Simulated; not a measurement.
# The cost of calculations on Si214

The system is a supercell of composition Si214 with a charge of −1 per cell. A run at the HSE06 level (214 atoms, 1×1×1 k mesh) needed 12 min, on one NVIDIA GB300 GPU and 8 threads of an Arm Neoverse V2.

Cell: 214 atoms, edges of 16.298 Å, angles of 90°, 20.23 Å³ per atom. Single point with forces, populations and analysis of states, computed with an electronic-structure code. Settings: plane waves to 420 eV with PAW; a 1×1×1 k mesh; spin-polarised. HSE06 took 12 min on one NVIDIA GB300 GPU and 8 threads of an Arm Neoverse V2. Result: largest force 0.278 eV/Å.

At one k point in this cell, the results of HSE06 may be off.

Starting cell: 214 atoms, edges of 16.298 Å, angles of 90°, 20.23 Å³ per atom. Its atoms' positions may differ from those above. Relaxation of the atoms, run with an electronic-structure code. Further output: populations. Settings: plane waves to 420 eV with PAW; a 1×1×1 k mesh; spin-polarised. PBEsol took 59 s on one NVIDIA GB300 GPU and 8 threads of an Arm Neoverse V2. Result: gap 0.11 eV, net moment 0.99 μB.

The HSE06 run was launched with `dft run in.yaml --threads 8 --pin off --max-ram 76000MiB --runs-dir r --events-out ev --progress --plain --backend cuda --devices 0,`.

Each time is the wall time of a single run on a shared host, where other jobs can slow it. Other jobs may have used the GPU too. The program was a development build of December 2026, and later builds may differ in speed. With spin, its times can include a search for a lower state. Gaps lie between the cell's highest filled and lowest empty level on the k mesh. Some runs may not have reached the lowest state. Results belong to these settings; their convergence is not shown here.
